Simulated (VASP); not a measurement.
# Rh2CdO4: results and run times by method

The system is a crystal of composition Rh2CdO4. A run at the r²SCAN level (14 atoms, 5×5×5 k mesh) took 9.0 min in VASP, with 1 MPI rank on an Intel Xeon Platinum 8488C (Sapphire Rapids). Every run below took under ten minutes.

Cell: 14 atoms, space group Fd-3m, edges of 6.231 Å, angles of 60°, 12.22 Å³ per atom. Single points with forces, stress and field gradients, computed with VASP 6.6.1. Settings: a 5×5×5 k mesh; no spin polarisation.
- PBE (plane waves to 520 eV with PAW (Cd, O, Rh_pv)): 2.6 min with 1 MPI rank on an Intel Xeon Platinum 8375C (Ice Lake); gap 0.87 eV, pressure 4.6 GPa, largest force 0.060 eV/Å
- r²SCAN (plane waves to 580 eV with PAW (Cd, O, Rh_pv)): 9.0 min with 1 MPI rank on an Intel Xeon Platinum 8488C (Sapphire Rapids); gap 1.30 eV, pressure 0.0 GPa, largest force 0.004 eV/Å

No cost ratio is given, since the runs differ in hardware and settings. The time of r²SCAN includes a first step with PBE, which took 2.3 min.

Each step of the r²SCAN run was launched with `mpirun -np 1 vasp_std > vasp.out`.

Each time is the wall time of a single run on a shared host, where other jobs can slow it. Gaps are read on the k mesh, which can miss the band edges. The results hold for the settings shown, and need not be converged.
